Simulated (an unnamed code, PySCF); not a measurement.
# How long does PBE0 take for C5H7FOSi?

C5H7FOSi (SMILES COC1=CC(F)=C[SiH2]1) has 15 atoms, and is taken here as neutral and with spin multiplicity 1. An NMR calculation at the PBE0/pcSseg-1 level (178 basis functions) finished in 19 s in PySCF, on 1 thread of an Arm Neoverse V1.

Neighbour distances include: Si–C 1.87 to 1.91 Å, C–F 1.35 Å, C–O 1.35 to 1.41 Å, C–C 1.34 to 1.45 Å. Single points, computed with the unnamed code. Hardware for each run: 2 threads of an Arm Neoverse V2.

| Method | Basis | Energy (hartree) | HOMO–LUMO gap (eV) | Notes |
| --- | --- | --- | --- | --- |
| r²SCAN-D4 | def2-SVP (151 functions) | −658.66144 | 3.40 | no search from other starts |
| HF | STO-3G (51 functions) | −648.54537 | – |  |

Another geometry was used too. Neighbour distances include: Si–C 1.87 to 1.91 Å, C–F 1.35 Å, C–O 1.35 to 1.41 Å, C–C 1.34 to 1.44 Å. NMR calculation, run with PySCF 2.14.0 (with in-house routines). Settings: pcSseg-1 (178 functions); density fitting. PBE0 took 19 s on 1 thread of an Arm Neoverse V1. Result: mean C shielding 61.7 ppm, mean H shielding 27.27 ppm, HOMO–LUMO gap 4.82 eV.

The r²SCAN-D4/def2-SVP run was launched with `dft run input.yaml --threads 2 --pin off --max-ram 5220MiB --events-out events.jsonl --progress --plain --runs-dir runs`.

Each time is the wall time of a single run on a host shared with other jobs, which makes it rough. Results belong to these settings; their convergence is not shown here.
